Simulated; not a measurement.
TaHO2Cl2: results and run times by method

TaHO2Cl2 (SMILES [O]=[Ta]([OH])([Cl])[Cl]) has 6 atoms, and is taken here as neutral and with spin multiplicity 1. A run at the CCSD(T)/def2-TZVPP level (216 basis functions) finished in 2.3 min, on 4 threads of an Arm Neoverse V2. Every run below took under five minutes.

Neighbour distances: Ta–Cl 2.30 Å, Ta–O 1.71 to 1.89 Å, O–H 0.96 Å. Single points, run with an electronic-structure code. Settings: core potential. Hardware for each run: 4 threads of an Arm Neoverse V2.

Method     Basis                       Energy (hartree)  Correlation energy (hartree)  HOMO–LUMO gap (eV)  Dipole (D)  Wall time  Notes
BLYP-D4    def2-TZVPP (216 functions)  −1128.83126       –                             4.90                –           2.0 s
revPBE-D4  def2-TZVPP (216 functions)  −1128.71229       –                             4.97                –           1.8 s
B97M-V     def2-TZVPP (216 functions)  −1128.57068       –                             5.53                –           9.0 s
r²SCAN-D4  def2-TZVPP (216 functions)  −1128.75603       –                             5.44                3.40        4.7 s      also forces
BHLYP-D4   def2-TZVPP (216 functions)  −1128.65093       –                             9.44                –           3.0 s
HSE06-D4   def2-TZVPP (216 functions)  −1128.35395       –                             6.41                –           2.9 s
PBE0-D4    def2-TZVPP (216 functions)  −1128.37666       –                             7.19                –           2.6 s
B2PLYP     def2-TZVPP (216 functions)  −1128.39325       –                             –                   –           4.6 s      12 frozen orbitals
MP2        def2-QZVPP (365 functions)  −1127.49288       −1.39870                      –                   –           10 s       12 frozen orbitals
RPA@PBE    def2-TZVPP (216 functions)  −1127.86646       −1.89035                      –                   –           4.8 s      12 frozen orbitals
CCSD(T)    def2-TZVPP (216 functions)  −1127.38704       −1.32609                      –                   –           2.3 min    12 frozen orbitals

With matching settings and hardware, B2PLYP/def2-TZVPP took about 2.3 times as long as BLYP-D4/def2-TZVPP, RPA@PBE/def2-TZVPP about 2.4 times and CCSD(T)/def2-TZVPP about 69 times. No ratio to BLYP-D4/def2-TZVPP is drawn for r²SCAN-D4/def2-TZVPP or MP2/def2-QZVPP, since the runs differ in settings.

The CCSD(T)/def2-TZVPP run was launched with:
    dft run in.yaml --threads 4 --pin off --events-out ev --progress --plain --max-ram 10444MiB

Times are wall-clock times, each measured once on a shared host, where other jobs can slow it. The program was a development build of December 2026, and later builds may differ in speed. Unless noted, its times include a search for a lower state from other starts. The results hold for the settings shown, and need not be converged.
